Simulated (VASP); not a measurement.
# What PBE and r²SCAN cost for Zn4SeS3

The system is a crystal of composition Zn4SeS3. A run at the r²SCAN level (8 atoms, 6×6×6 k mesh) took 5.0 min in VASP, with 1 MPI rank on an Intel Xeon 6975P-C (Granite Rapids). Every run below took under ten minutes.

Cell: 8 atoms, space group P-43m, edges of 5.516 Å, angles of 90°, 20.97 Å³ per atom. Single points with forces and stress, run with VASP 6.6.1. Settings: plane waves to 520 eV with PAW (S, Se, Zn); a 6×6×6 k mesh; no spin polarisation.
- LDA (also fields on a grid): 1.9 min with 1 MPI rank on an Intel Xeon Platinum 8559C (Emerald Rapids); gap 1.51 eV, pressure −5.5 GPa, largest force 0.013 eV/Å
- PBE (also fields on a grid): 2.2 min with 1 MPI rank on an Intel Xeon; gap 1.73 eV, pressure 0.2 GPa, largest force 0.005 eV/Å
- r²SCAN: 5.0 min with 1 MPI rank on an Intel Xeon 6975P-C (Granite Rapids); gap 2.28 eV, pressure −2.0 GPa, largest force 0.031 eV/Å

No ratio to PBE is drawn for r²SCAN, since the runs differ in hardware and settings. The gap is 0.55 eV wider with r²SCAN than with PBE. The time of r²SCAN includes a first step with PBE, which took 60 s.

Each step of the r²SCAN run was launched with `mpirun -np 1 vasp_std > vasp.out`.

Times are wall-clock times, each measured once on a host shared with other jobs, which makes it rough. Gaps are read on the k mesh, which can miss the band edges. Results belong to these settings; their convergence is not shown here.
